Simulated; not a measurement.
# C24H10S10 at 2 levels of theory: results, times and hardware

C24H10S10 (SMILES Sc1cc2sc(-c3cc4sc(-c5cc6sc(-c7cc8sc(S)cc8s7)cc6s5)cc4s3)cc2s1) has 44 atoms, and is taken here as neutral and with spin multiplicity 3, which need not be its ground state. A run at the PBE0-D4/def2-SVP level (566 basis functions) took 15 s, on one NVIDIA H100 GPU and 2 threads of an AMD EPYC 7R13 (Zen 3).

Neighbour distances: C–S 1.74 to 1.77 Å, C–C 1.39 to 1.44 Å, S–H 1.37 Å, C–H 1.10 Å. Single points, computed with an electronic-structure code. Settings: def2-SVP (566 functions); unrestricted; no search from other starts; density fitting. Each run used one NVIDIA H100 GPU and 2 threads of an AMD EPYC 7R13 (Zen 3).

| Method | Energy (hartree) | Wall time | Notes |
| --- | --- | --- | --- |
| PBE-D4 | −4897.82327 | 9.0 s | started from an earlier run |
| PBE0-D4 | −4898.15817 | 15 s |  |

No ratio is drawn from the two times, since the runs differ in settings.

The PBE0-D4 run was launched with `dft run in.yaml --threads 2 --pin off --events-out ev --progress --plain --max-ram 32768MiB --backend cuda --devices 0, --max-vram 18GiB`.

Each time is the wall time of a single run on a shared host, where other jobs can slow it. Other jobs may have used the GPU too. The program was a development build of December 2026, and later builds may differ in speed. The results hold for the settings shown, and need not be converged.
